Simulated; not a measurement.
# What PBE and CCSD(T) cost for C4H8Sn

C4H8Sn (SMILES C#[C][SnH]([CH3])[CH3]) has 13 atoms, and is taken here as neutral and with spin multiplicity 1. A run at the CCSD(T)/def2-TZVPP level (286 basis functions) finished in 3.9 s, on one NVIDIA H100 GPU and 2 threads of an AMD EPYC 7R13 (Zen 3).

Neighbour distances: Sn–C 2.09 to 2.14 Å, C–C 1.21 Å, Sn–H 1.71 Å, C–H 1.07 to 1.09 Å. Single points, run with an electronic-structure code. Settings: core potential. Each one ran with one NVIDIA H100 GPU and 2 threads of an AMD EPYC 7R13 (Zen 3).

| Method | Basis | Energy (hartree) | Correlation energy (hartree) | HOMO–LUMO gap (eV) | Dipole (D) | Wall time | Notes |
| --- | --- | --- | --- | --- | --- | --- | --- |
| PBE-D4 | def2-TZVPP (286 functions) | −371.30379 | – | 5.93 | 1.12 | 2.0 s | also forces |
| r²SCAN-D4 | def2-TZVPP (286 functions) | −371.50570 | – | 6.46 | 1.11 | 2.2 s | also forces |
| PBE0-D4 | def2-TZVPP (286 functions) | −371.33633 | – | 7.95 | – | 1.6 s |  |
| ωB97M-V | def2-TZVPP (286 functions) | −371.39154 | – | 11.63 | 1.05 | 3.3 s | also forces |
| ωB97X-V | def2-TZVPP (286 functions) | −371.46144 | – | 12.13 | – | 2.4 s |  |
| B2PLYP | def2-TZVPP (286 functions) | −371.16995 | – | – | – | 2.4 s | 8 frozen orbitals |
| MP2 | def2-QZVPP (550 functions) | −370.72802 | −1.24776 | – | – | 3.3 s | 8 frozen orbitals |
| CCSD(T) | def2-TZVPP (286 functions) | −370.54103 | −1.06954 | – | – | 3.9 s | 8 frozen orbitals |

No ratio to PBE-D4/def2-TZVPP is drawn for the higher levels, because of different settings or a GPU on a shared host.

The CCSD(T)/def2-TZVPP run was launched with `dft run in.yaml --threads 2 --pin off --events-out ev --progress --plain --max-ram 22528MiB --backend cuda --devices 0, --max-vram 18GiB`.

Times are wall-clock times, each measured once on a shared host, where other jobs can slow it. Other jobs may have used the GPU too. The times of the program are those of a development build of December 2026. Unless noted, its times include a search for a lower state from other starts. Results belong to these settings; their convergence is not shown here.
